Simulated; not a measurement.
# How long does CCSD(T) take for C4H5BOS?

C4H5BOS (SMILES Bc1ccc(O)s1) has 12 atoms, and is taken here as neutral and with spin multiplicity 1. A run at the CCSD(T)/def2-SVP level (127 basis functions) finished in 48 s, on 2 threads of an Intel Xeon at 2.5 GHz (Skylake/Cascade Lake). Every run below took under a minute.

Neighbour distances include: C–S 1.74 to 1.77 Å, C–O 1.34 Å, C–C 1.40 to 1.41 Å, B–C 1.51 Å. Single points, run with an electronic-structure code. Each run used 2 threads of an Intel Xeon at 2.5 GHz (Skylake/Cascade Lake).

| Method | Basis | Energy (hartree) | Correlation energy (hartree) | Wall time | Notes |
| --- | --- | --- | --- | --- | --- |
| MP2 | def2-TZVPP (298 functions) | −652.67837 | −1.14250 | 37 s | 11 frozen orbitals |
| CCSD(T) | def2-SVP (127 functions) | −652.10898 | −1.00369 | 48 s | 11 frozen orbitals |

No ratio is drawn from the two times, since the runs differ in settings.

Another geometry was used too. Neighbour distances include: C–S 1.73 to 1.76 Å, C–O 1.34 Å, C–C 1.37 to 1.40 Å, B–C 1.51 Å. Single point, computed with an electronic-structure code. Settings: def2-SVP (127 functions); no search from other starts. r²SCAN-D4 took 6.3 s on 2 threads of an Intel Xeon at 2.5 GHz (Skylake/Cascade Lake). Result: energy −653.18977 hartree, HOMO–LUMO gap 3.56 eV.

The CCSD(T)/def2-SVP run was launched with `dft run input.yaml --threads 2 --pin off --max-ram 5220MiB --events-out events.jsonl --progress --plain --runs-dir runs`.

Times are wall-clock times, each measured once on a host shared with other jobs, which makes it rough. The program was a development build of December 2026, and later builds may differ in speed. Unless noted, its times include a search for a lower state from other starts. Results belong to these settings; their convergence is not shown here.
